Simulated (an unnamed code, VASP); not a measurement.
# KAgBr2 at 5 levels of theory: results, times and hardware

The system is a crystal of composition KAgBr2. A run at the G₀W₀@LDA level (4 atoms, 4×4×4 k mesh) took 77 min in VASP, with 1 MPI rank on an AMD EPYC (Zen 5).

Cell: 4 atoms, space group R-3m, edges of 7.506 Å, angles of 33.9°, 29.25 Å³ per atom. Single points, run with VASP 6.6.1. Settings: no spin polarisation.

| Method | Basis | k mesh | Gap (eV) | Pressure (GPa) | Largest force (eV/Å) | Wall time | Hardware | Notes |
| --- | --- | --- | --- | --- | --- | --- | --- | --- |
| PBE | PAW (Ag, Br, K_sv), 520 eV | 6×6×6 | 2.24 | 0.9 | 0.013 | 3.0 min | 1 MPI rank, Intel Xeon Platinum 8559C (Emerald Rapids) | also forces and stress |
| r²SCAN | PAW (Ag, Br, K_sv), 520 eV | 6×6×6 | 2.79 | 0.0 | 0.001 | 10 min | 1 MPI rank, Intel Xeon Platinum 8559C (Emerald Rapids) | also forces and stress |
| HSE06 | PAW (Ag, Br, K_sv), 400 eV | 4×4×4 | 3.59 | 0.5 | 0.025 | 1.9 h | 1 MPI rank, AMD EPYC (Zen 5) | also forces, stress and fields on a grid |
| G₀W₀@LDA | PAW (Ag_GW, Br_GW, K_sv_GW), 500 eV | 4×4×4 | 3.77 | – | – | 77 min | 1 MPI rank, AMD EPYC (Zen 5) | 323 bands; screening to 60 eV; PRECFOCK = Fast |
| G₀W₀@PBEsol | PAW (Ag_GW, Br_GW, K_sv_GW), 500 eV | 4×4×4 | 4.00 | – | – | 21 min | 1 MPI rank, Intel Xeon 6975P-C (Granite Rapids) | 47 bands; screening to 60 eV; PRECFOCK = Fast |

With matching settings and hardware, r²SCAN took about 3.4 times as long as PBE. No ratio to PBE is drawn for HSE06, G₀W₀@LDA or G₀W₀@PBEsol, since the runs differ in hardware and settings. The gap is 0.55 eV wider with r²SCAN than with PBE. The 3.77 eV of G₀W₀@LDA is a quasiparticle gap; its starting point has 1.95 eV. The times of r²SCAN and HSE06 include a first step with PBE, which took 3.1 min and 52 s. Of the 21 min for G₀W₀@PBEsol, the GW step itself took 13 min.

The cell is the same as above. Single points with forces and stress, run with the unnamed code. Settings: no spin polarisation.

| Method | Basis | k mesh | Gap (eV) | Pressure (GPa) | Largest force (eV/Å) | Notes |
| --- | --- | --- | --- | --- | --- | --- |
| PBE | PAW, 420 eV | 8×8×8 | 2.25 | 0.9 | 0.003 | also bands on a path |
| r²SCAN | PAW, 500 eV | 6×6×6 | 2.83 | 0.0 | 0.005 |  |
| HSE06 | PAW, 420 eV | 4×4×4 | 3.61 | 0.7 | 0.035 | also bands on a path |

No ratio to PBE is drawn for r²SCAN or HSE06, since the runs differ in hardware or settings.

Starting cell: 4 atoms, space group R-3m, edges of 7.573 Å, angles of 34°, 30.34 Å³ per atom. Relaxation of cell and atoms, run with the unnamed code. Settings: plane waves to 500 eV with PAW; a 6×6×6 k mesh; no spin polarisation. r²SCAN result: relaxed volume 29.25 Å³/atom, gap 2.83 eV.

Each step of the G₀W₀@LDA run was launched with `mpirun -np 1 vasp_std > vasp.out`.

Each time is the wall time of a single run on a shared host, where other jobs can slow it. The unnamed code was a development build of December 2026. Gaps are read on the k mesh, which can miss the band edges. The results hold for the settings shown, and need not be converged.
